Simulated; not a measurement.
# GeHIF: results and run times by method

GeHIF has 4 atoms, and is taken here with a charge of −1 and with spin multiplicity 1. A run at the RPA@PBE/def2-QZVPD level (271 basis functions) needed 13 s, on 2 threads of an Arm Neoverse V2.

Neighbour distances: Ge–I 2.51 Å, Ge–F 1.74 Å, Ge–H 1.56 Å. Single point, computed with an electronic-structure code. Settings: def2-QZVPD (271 functions); core potential. RPA@PBE (14 frozen orbitals) took 13 s on 2 threads of an Arm Neoverse V2. Result: energy −2473.89387 hartree, correlation energy −1.71716 hartree.

Neighbour distances: Ge–I 2.51 Å, Ge–F 1.74 Å, Ge–H 1.56 Å. Single point, run with an electronic-structure code. Settings: STO-3G (51 functions). B3LYP took 0.40 s on 4 threads of an Arm Neoverse V2. Result: energy −9004.78065 hartree.

The RPA@PBE/def2-QZVPD run was launched with `dft run input.yaml --threads 2 --pin off --max-ram 5400MiB --backend cpu --events-out ev --progress --plain --runs-dir out`.

Times are wall-clock times, each measured once on a shared host, where other jobs can slow it. The program was a development build of December 2026, and later builds may differ in speed. Unless noted, its times include a search for a lower state from other starts. Results belong to these settings; their convergence is not shown here.
